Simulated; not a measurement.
# The cost of calculations on C2H5GeN

C2H5GeN (SMILES [CH]1=N[CH2][GeH2]1) has 9 atoms, and is taken here as neutral and with spin multiplicity 1. A run at the CCSD(T)/def2-TZVPP level (211 basis functions) needed 47 s, on 2 threads of an AMD EPYC 9B45 (Zen 5). Every run below took under a minute.

Neighbour distances: Ge–C 1.97 to 1.99 Å, C–N 1.28 to 1.47 Å, Ge–H 1.54 Å, C–H 1.09 Å. Single points, computed with an electronic-structure code. Each run used 2 threads of an AMD EPYC 9B45 (Zen 5).

| Method | Basis | Energy (hartree) | Correlation energy (hartree) | HOMO–LUMO gap (eV) | Dipole (D) | Wall time | Notes |
| --- | --- | --- | --- | --- | --- | --- | --- |
| LDA | def2-TZVPP (211 functions) | −2206.61511 | – | 3.68 | – | 0.70 s |  |
| BLYP-D4 | def2-TZVPP (211 functions) | −2210.97412 | – | 3.81 | – | 1.2 s |  |
| B97M-V | def2-TZVPP (211 functions) | −2210.56343 | – | 4.42 | – | 5.5 s |  |
| r²SCAN-D4 | def2-TZVPP (211 functions) | −2210.87005 | – | 4.21 | 1.58 | 6.0 s | also forces |
| BHLYP-D4 | def2-TZVPP (211 functions) | −2210.85810 | – | 8.66 | – | 1.6 s |  |
| HSE06-D4 | def2-TZVPP (211 functions) | −2210.53362 | – | 5.42 | – | 1.6 s |  |
| PBE0-D4 | def2-TZVPP (211 functions) | −2210.54089 | – | 6.20 | – | 1.9 s |  |
| B2PLYP | def2-TZVPP (211 functions) | −2210.47356 | – | – | – | 3.2 s | 12 frozen orbitals |
| MP2 | def2-QZVPP (410 functions) | −2209.56829 | −1.07946 | – | – | 18 s | 12 frozen orbitals |
| RPA@PBE | def2-TZVPP (211 functions) | −2209.63483 | −1.25432 | – | – | 2.5 s | 12 frozen orbitals |
| CCSD(T) | def2-TZVPP (211 functions) | −2209.28311 | −0.84216 | – | – | 47 s | 12 frozen orbitals |

On like hardware and at like settings, B2PLYP/def2-TZVPP took about 2.6 times as long as BLYP-D4/def2-TZVPP, RPA@PBE/def2-TZVPP about 2.1 times and CCSD(T)/def2-TZVPP about 39 times. No ratio to BLYP-D4/def2-TZVPP is drawn for r²SCAN-D4/def2-TZVPP or MP2/def2-QZVPP, since the runs differ in settings.

The CCSD(T)/def2-TZVPP run was launched with `dft run in.yaml --threads 2 --pin off --events-out ev --progress --plain --max-ram 4352MiB`.

Each time is the wall time of a single run on a shared host, where other jobs can slow it. The program was a development build of December 2026, and later builds may differ in speed. Unless noted, its times include a search for a lower state from other starts. The results hold for the settings shown, and need not be converged.
